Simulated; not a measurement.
# C2H7S2: results and run times by method

C2H7S2 has 11 atoms, and is taken here with a charge of −1 and with spin multiplicity 1. A run at the MP2/def2-QZVPPD level (503 basis functions) needed 54 s, on 8 threads of an Intel Xeon at 2.5 GHz (Skylake/Cascade Lake). Every run below took under five minutes.

Neighbour distances: C–S 1.81 Å, S–H 1.64 Å, C–H 1.09 Å. Single points, computed with an electronic-structure code. Each one ran with 8 threads of an Intel Xeon at 2.5 GHz (Skylake/Cascade Lake).

| Method | Basis | Energy (hartree) | Correlation energy (hartree) | Wall time | Notes |
| --- | --- | --- | --- | --- | --- |
| LDA | def2-TZVPPD | −873.39084 | – | 2.9 s |  |
| PBE-D4 | def2-TZVPPD | −876.45741 | – | 4.1 s |  |
| r²SCAN-D4 | def2-TZVPPD | −876.80044 | – | 6.4 s |  |
| B3LYP-D4 | def2-TZVPPD | −876.96407 | – | 5.4 s |  |
| PBE0-D4 | def2-SVPD (150 functions) | −876.18322 | – | 2.2 s |  |
| ωB97M-V | def2-TZVPPD | −876.79744 | – | 13 s |  |
| B2PLYP | def2-TZVPPD | −876.56666 | – | 10 s | 12 frozen orbitals |
| MP2 | def2-QZVPPD (503 functions) | −875.76589 | −0.81847 | 54 s | 12 frozen orbitals |
| CCSD(T) | def2-TZVPPD | −875.77870 | −0.85656 | 3.0 min | 12 frozen orbitals |

On like hardware and at like settings, ωB97M-V/def2-TZVPPD took about 3.1 times as long as PBE-D4/def2-TZVPPD, B2PLYP/def2-TZVPPD about 2.6 times and CCSD(T)/def2-TZVPPD about 44 times. No ratio to PBE-D4/def2-TZVPPD is drawn for PBE0-D4/def2-SVPD or MP2/def2-QZVPPD, since the runs differ in settings.

The MP2/def2-QZVPPD run was launched with `dft run input.yaml --threads 8 --pin off --max-ram 22528MiB --backend cpu --events-out ev --progress --plain --runs-dir out`.

Times are wall-clock times, each measured once on a host shared with other jobs, which makes it rough. The times of the program are those of a development build of December 2026. Unless noted, its times include a search for a lower state from other starts. Results belong to these settings; their convergence is not shown here.
